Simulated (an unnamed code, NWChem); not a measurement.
# What B3LYP cost for C2H3FS

C2H3FS (SMILES FCC=S) has 7 atoms, and is taken here as neutral and with spin multiplicity 1. A run at the B3LYP/6-31G* level (70 basis functions) took 30 s in NWChem, on 1 thread of an Intel Xeon Platinum 8375C (Ice Lake).

Neighbour distances: C–S 1.61 Å, C–F 1.37 Å, C–C 1.49 Å, C–H 1.09 to 1.10 Å. Single points with forces, run with NWChem 7.3.0. Hardware for each run: 1 thread of an Intel Xeon Platinum 8375C (Ice Lake).
- HF (3-21G, 46 functions): 2.9 s; energy −571.47167 hartree, HOMO–LUMO gap 10.99 eV, dipole 0.92 D
- B3LYP (6-31G*, 70 functions; Cartesian functions): 30 s; energy −576.00662 hartree, HOMO–LUMO gap 3.90 eV, dipole 0.88 D

No cost ratio is given, since the runs differ in settings.

Neighbour distances: C–S 1.61 Å, C–F 1.37 Å, C–C 1.49 Å, C–H 1.09 to 1.10 Å. Single point, computed with the unnamed code. Settings: def2-SVP (75 functions); no search from other starts. r²SCAN-D4 result: energy −575.63245 hartree.

The B3LYP/6-31G* run was launched with `nwchem mol.nw > mol.out`.

Each time is the wall time of a single run on a shared host, where other jobs can slow it. The results hold for the settings shown, and need not be converged.
